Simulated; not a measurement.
# CuGeH4: results and run times by method

CuGeH4 has 6 atoms, and is taken here with a charge of +1 and with spin multiplicity 1. A run at the CCSD(T)/def2-TZVPPD level (189 basis functions) finished in 26 s, on 4 threads of an Intel Xeon Platinum 8375C (Ice Lake). Every run below took under a minute.

Neighbour distances: Cu–Ge 2.42 Å, Ge–H 1.52 to 1.62 Å, Cu–H 1.84 Å. Single points, computed with an electronic-structure code. Each one ran with 4 threads of an Intel Xeon Platinum 8375C (Ice Lake).

| Method | Basis | Energy (hartree) | Correlation energy (hartree) | Wall time | Notes |
| --- | --- | --- | --- | --- | --- |
| BLYP-D4 | def2-TZVPPD (189 functions) | −3719.79294 | – | 1.4 s |  |
| PBE-D4 | def2-TZVPPD (189 functions) | −3719.07830 | – | 1.2 s |  |
| B97M-V | def2-TZVPPD (189 functions) | −3718.91835 | – | 4.1 s |  |
| r²SCAN-D4 | def2-TZVPPD (189 functions) | −3719.61937 | – | 2.4 s |  |
| HF | STO-3G (40 functions) | −3674.12479 | – | 1.1 s |  |
| B3LYP-D4 | def2-TZVPPD (189 functions) | −3719.75087 | – | 2.1 s |  |
| HSE06-D4 | def2-TZVPPD (189 functions) | −3719.13657 | – | 1.9 s |  |
| ωB97M-V | def2-TZVPPD (189 functions) | −3719.42598 | – | 5.0 s |  |
| B2PLYP | def2-TZVPPD (189 functions) | −3718.99493 | – | 5.5 s | 18 frozen orbitals |
| MP2 | def2-QZVPPD (327 functions) | −3717.51809 | −1.05321 | 13 s | 18 frozen orbitals |
| CCSD(T) | def2-TZVPPD (189 functions) | −3717.12843 | −0.74585 | 26 s | 18 frozen orbitals |

With matching settings and hardware, ωB97M-V/def2-TZVPPD took about 4.0 times as long as PBE-D4/def2-TZVPPD, B2PLYP/def2-TZVPPD about 4.4 times and CCSD(T)/def2-TZVPPD about 20 times. No ratio to PBE-D4/def2-TZVPPD is drawn for MP2/def2-QZVPPD, since the runs differ in settings.

The CCSD(T)/def2-TZVPPD run was launched with `dft run in.yaml --threads 4 --pin off --events-out ev --progress --plain --max-ram 9574MiB`.

Times are wall-clock times, each measured once on a shared host, where other jobs can slow it. The program was a development build of December 2026, and later builds may differ in speed. Unless noted, its times include a search for a lower state from other starts. Results belong to these settings; their convergence is not shown here.
